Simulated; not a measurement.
# The cost of calculations on C2H5B3ClN3

C2H5B3ClN3 (SMILES C#CN1BNB(Cl)NB1) has 14 atoms, and is taken here as neutral and with spin multiplicity 1. A run at the CCSD(T)/def2-SVP level (155 basis functions) needed 1.7 min, on 2 threads of an Intel Xeon at 2.5 GHz (Skylake/Cascade Lake). Every run below took under five minutes.

Neighbour distances include: B–Cl 1.78 Å, C–N 1.36 Å, C–C 1.21 Å, B–N 1.42 to 1.45 Å. Single points, run with an electronic-structure code. Each one ran with 2 threads of an Intel Xeon at 2.5 GHz (Skylake/Cascade Lake).
- MP2 (def2-TZVPP, 360 functions; 13 frozen orbitals): 43 s; energy −777.28616 hartree, correlation energy −1.37016 hartree
- CCSD(T) (def2-SVP, 155 functions; 13 frozen orbitals): 1.7 min; energy −776.60915 hartree, correlation energy −1.19870 hartree

No cost ratio is given, since the runs differ in settings.

Another geometry was used too. Neighbour distances include: B–Cl 1.74 Å, C–N 1.35 Å, C–C 1.20 Å, B–N 1.41 to 1.43 Å. Single point, computed with an electronic-structure code. Settings: def2-SVP (155 functions); no search from other starts. r²SCAN-D4 took 6.6 s on 2 threads of an Intel Xeon at 2.5 GHz (Skylake/Cascade Lake). Result: energy −777.85428 hartree, HOMO–LUMO gap 5.32 eV.

The CCSD(T)/def2-SVP run was launched with `dft run input.yaml --threads 2 --pin off --max-ram 5220MiB --events-out events.jsonl --progress --plain --runs-dir runs`.

Times are wall-clock times, each measured once on a shared host, where other jobs can slow it. The program was a development build of December 2026, and later builds may differ in speed. Unless noted, its times include a search for a lower state from other starts. Results belong to these settings; their convergence is not shown here.
